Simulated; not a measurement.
# How long does CCSD(T) take for Cu4?

Cu4 has 4 atoms, and is taken here as neutral and with spin multiplicity 1. A run at the CCSD(T)/def2-TZVP level (180 basis functions) finished in 50 s, on 4 threads of an Arm Neoverse V2, building on an earlier run.

Neighbour distances: Cu–Cu 2.27 to 2.36 Å. Single points, computed with an electronic-structure code. Each one ran with 4 threads of an Arm Neoverse V2.

| Method | Basis | Energy (hartree) | Correlation energy (hartree) | HOMO–LUMO gap (eV) | Dipole (D) | Wall time | Notes |
| --- | --- | --- | --- | --- | --- | --- | --- |
| LDA | def2-TZVP (180 functions) | −6551.14139 | – | 0.95 | – | 1.8 s | no search from other starts; started from an earlier run |
| PBE-D4 | def2-TZVP (180 functions) | −6561.20074 | – | 0.95 | – | 2.9 s | no search from other starts; started from an earlier run |
| r²SCAN-D4 | def2-TZVP (180 functions) | −6562.09588 | – | 1.15 | – | 7.5 s | no search from other starts; started from an earlier run |
| HF | STO-3G (72 functions) | −6481.43952 | – | 6.00 | – | 6.0 s | no search from other starts |
| B3LYP | STO-3G (72 functions) | −6486.38052 | – | – | 0.76 | 40 s | also forces |
| PBE0-D4 | def2-TZVP (180 functions) | −6561.16074 | – | 2.24 | 0.00 | 7.5 s | no search from other starts; started from an earlier run; also forces |
| B2PLYP | def2-TZVP (180 functions) | −6560.92787 | – | – | – | 9.5 s | 36 frozen orbitals; no search from other starts; started from an earlier run |
| RPA@PBE | def2-TZVP (180 functions) | −6557.68286 | −2.16582 | – | – | 9.5 s | 36 frozen orbitals; no search from other starts; started from an earlier run |
| CCSD(T) | def2-TZVP (180 functions) | −6557.31344 | −1.59662 | – | – | 50 s | 36 frozen orbitals; no search from other starts; started from an earlier run |

No ratio to PBE-D4/def2-TZVP is drawn for the higher levels, because of different settings or a start from an earlier run.

The CCSD(T)/def2-TZVP run was launched with `dft run in.yaml --threads 4 --pin off --events-out ev --progress --plain --max-ram 4787MiB`.

Times are wall-clock times, each measured once on a shared host, where other jobs can slow it. The program was a development build of December 2026, and later builds may differ in speed. Unless noted, its times include a search for a lower state from other starts. Results belong to these settings; their convergence is not shown here.
